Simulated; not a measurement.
# C6H9N at 3 levels of theory: results, times and hardware

C6H9N (SMILES C#CC1CC(N)C1) has 16 atoms, and is taken here as neutral and with spin multiplicity 1. A run at the CCSD(T)/def2-SVP level (143 basis functions) took 74 s, on 2 threads of an Arm Neoverse V1. Every run below took under five minutes.

Neighbour distances: C–N 1.44 Å, C–C 1.21 to 1.56 Å, N–H 1.02 Å, C–H 1.07 to 1.10 Å. Single points, computed with an electronic-structure code. Hardware for each run: 2 threads of an Arm Neoverse V1.

| Method | Basis | Energy (hartree) | Correlation energy (hartree) | Wall time | Notes |
| --- | --- | --- | --- | --- | --- |
| MP2 | def2-TZVPP (343 functions) | −288.09326 | −1.18981 | 24 s | 7 frozen orbitals |
| CCSD(T) | def2-SVP (143 functions) | −287.65984 | −1.07518 | 74 s | 7 frozen orbitals |

No ratio is drawn from the two times, since the runs differ in settings.

Another geometry was used too. Neighbour distances: C–N 1.44 Å, C–C 1.20 to 1.55 Å, N–H 1.01 to 1.02 Å, C–H 1.05 to 1.09 Å. Single point, run with an electronic-structure code. Settings: def2-SVP (143 functions); no search from other starts. r²SCAN-D4 took 4.5 s on 2 threads of an Arm Neoverse V1. Result: energy −288.31099 hartree, HOMO–LUMO gap 6.00 eV.

The CCSD(T)/def2-SVP run was launched with `dft run input.yaml --threads 2 --pin off --max-ram 5220MiB --events-out events.jsonl --progress --plain --runs-dir runs`.

Each time is the wall time of a single run on a shared host, where other jobs can slow it. The times of the program are those of a development build of December 2026. Unless noted, its times include a search for a lower state from other starts. Results belong to these settings; their convergence is not shown here.
